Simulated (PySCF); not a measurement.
# CH3AlO2S: results and run times by method

The system is CH3AlO2S in a periodic box. A run at the G₀W₀@PBE0 level (8 atoms, 1×1×1 k mesh) took 42 s in PySCF, on 2 threads of an Arm Neoverse V1, building on an earlier run. Every run below took under a minute.

Cell: 8 atoms, edges of 13.000, 15.000 and 11.000 Å, angles of 90°. Single points, run with PySCF 2.14.0. Settings: Gaussian basis 6-31g* (all-electron); a 1×1×1 k mesh; no spin polarisation; integrals read from an earlier run. Each run used 2 threads of an Arm Neoverse V1.

| Method | Gap (eV) | Correlation energy (eV/atom) | Wall time | Notes |
| --- | --- | --- | --- | --- |
| RPA@PBE | – | −3.443 | 45 s | 13 frozen bands; time includes a second solve with a finite-size correction |
| G₀W₀@PBE0 | 9.24 | – | 42 s | 13 frozen bands |

No cost ratio is given, because of a start from an earlier run. The 9.24 eV of G₀W₀@PBE0 is a quasiparticle gap; its starting point has 5.65 eV.

The G₀W₀@PBE0 run was launched with `OMP_NUM_THREADS=2 python -u run.py > log`.

Each time is the wall time of a single run on a host shared with other jobs, which makes it rough. Gaps lie between the cell's highest filled and lowest empty level on the k mesh. The results hold for the settings shown, and need not be converged.
